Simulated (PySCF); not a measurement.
# What CAM-B3LYP and PBE0 cost for C3H2F3OP

C3H2F3OP (SMILES O=C=PCC(F)(F)F) has 10 atoms, and is taken here as neutral and with spin multiplicity 1. An NMR calculation at the PBE0/pcSseg-1 level (153 basis functions) finished in 24 s in PySCF, on 1 thread of an Arm Neoverse V1. Every run below took under a minute.

Neighbour distances include: C–P 1.65 to 1.86 Å, C–F 1.27 to 1.38 Å, C–O 1.15 Å, C–C 1.56 Å. TDDFT calculation with polarisability, run with PySCF 2.14.0 (with in-house routines). Settings: def2-SVPD (192 functions); density fitting. CAM-B3LYP (5 singlets and 2 triplets) took 41 s on 1 thread of an Arm Neoverse V1. Result: lowest singlet excitation 2.70 eV, HOMO–LUMO gap 7.03 eV.

The geometry is the same as above. NMR calculation with field gradients and a triplet excitation, run with PySCF 2.14.0 (with in-house routines). Settings: pcSseg-1 (153 functions); density fitting. PBE0 took 24 s on 1 thread of an Arm Neoverse V1. Result: mean C shielding 57.3 ppm, mean H shielding 29.13 ppm, HOMO–LUMO gap 4.67 eV.

Times are wall-clock times, each measured once on a shared host, where other jobs can slow it. Results belong to these settings; their convergence is not shown here.
